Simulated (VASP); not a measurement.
# CoH2OCl2 at 2 levels of theory: results, times and hardware

The system is a periodic cell of composition CoH2OCl2. A run at the r²SCAN level (24 atoms, 3×6×2 k mesh) needed 11 min in VASP, on one NVIDIA H100 GPU and 4 MPI ranks on an AMD EPYC 7R13 (Zen 3).

Cell: 24 atoms, space group Pnma, edges of 8.821, 3.543 and 11.294 Å, angles of 90°, 14.71 Å³ per atom. Single points with forces, stress, populations and field gradients, computed with VASP 6.6.1. Settings: a 3×6×2 k mesh; spin-polarised. Hardware for each run: one NVIDIA H100 GPU and 4 MPI ranks on an AMD EPYC 7R13 (Zen 3).

| Method | Basis | Gap (eV) | Pressure (GPa) | Largest force (eV/Å) | Wall time | Notes |
| --- | --- | --- | --- | --- | --- | --- |
| PBE+U | PAW (Cl, Co, H, O), 520 eV | 2.19 | 1.4 | 0.535 | 6.3 min | U = 3.4 eV on Co |
| r²SCAN | PAW (Cl, Co, H, O), 580 eV | 1.71 | −1.1 | 0.364 | 11 min |  |

No cost ratio is given, since the runs differ in settings. The time of r²SCAN includes a first step with PBE, which took 5.0 min. A busy host probably lengthened the runs of PBE+U and r²SCAN.

Each step of the r²SCAN run was launched with `mpirun -np 4 vasp_std > vasp.out`.

Each time is the wall time of a single run on a shared host, where other jobs can slow it. Other jobs may have used the GPU too. Gaps are read on the k mesh, which can miss the band edges. Results belong to these settings; their convergence is not shown here.
